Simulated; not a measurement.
# Timings for BSi215: PBE, HSE06 and more

The system is a supercell of composition BSi215 with a charge of −1 per cell. A run at the HSE06 level (216 atoms, 1×1×1 shifted k mesh) took 3.2 min, on one NVIDIA GB300 GPU and 32 threads of an Arm Neoverse V2. Every run below took under ten minutes.

Cell: 216 atoms, edges of 16.298 Å, angles of 90°, 20.04 Å³ per atom. Single points with forces, populations and analysis of states, computed with an electronic-structure code. Settings: a 1×1×1 shifted k mesh; no spin polarisation; symmetry off.

| Method | Basis | Gap (eV) | Largest force (eV/Å) | Wall time | Hardware |
| --- | --- | --- | --- | --- | --- |
| LDA | PAW, 420 eV | 0.80 | 0.025 | 22 s | 1 × NVIDIA H100 + 4 threads, AMD EPYC 7R13 (Zen 3) |
| PBE | PAW, 420 eV | 0.90 | 0.054 | 20 s | 1 × NVIDIA H100 + 4 threads, AMD EPYC 7R13 (Zen 3) |
| r²SCAN | PAW, 500 eV | 1.11 | 0.148 | 30 s | 1 × NVIDIA H100 + 4 threads, AMD EPYC 7R13 (Zen 3) |
| HSE06 | PAW, 420 eV | 1.48 | 0.123 | 3.2 min | 1 × NVIDIA GB300 + 32 threads, Arm Neoverse V2 |
| PBE0 | PAW, 420 eV | 2.14 | 0.133 | 7.6 min | 1 × NVIDIA H100 + 4 threads, AMD EPYC 7R13 (Zen 3) |

No ratio to PBE is drawn for r²SCAN, HSE06 or PBE0, because of different hardware or settings or a GPU on a shared host. From PBE to HSE06 the gap goes from 0.90 to 1.48 eV.

The HSE06 run was launched with `dft run in.yaml --threads 32 --pin off --max-ram 171000MiB --runs-dir r --events-out ev --progress --plain --backend cuda --devices 0,`.

Each time is the wall time of a single run on a host shared with other jobs, which makes it rough. Other jobs may have used the GPU too. The program was a development build of December 2026, and later builds may differ in speed. Gaps lie between the cell's highest filled and lowest empty level on the k mesh. The results hold for the settings shown, and need not be converged.
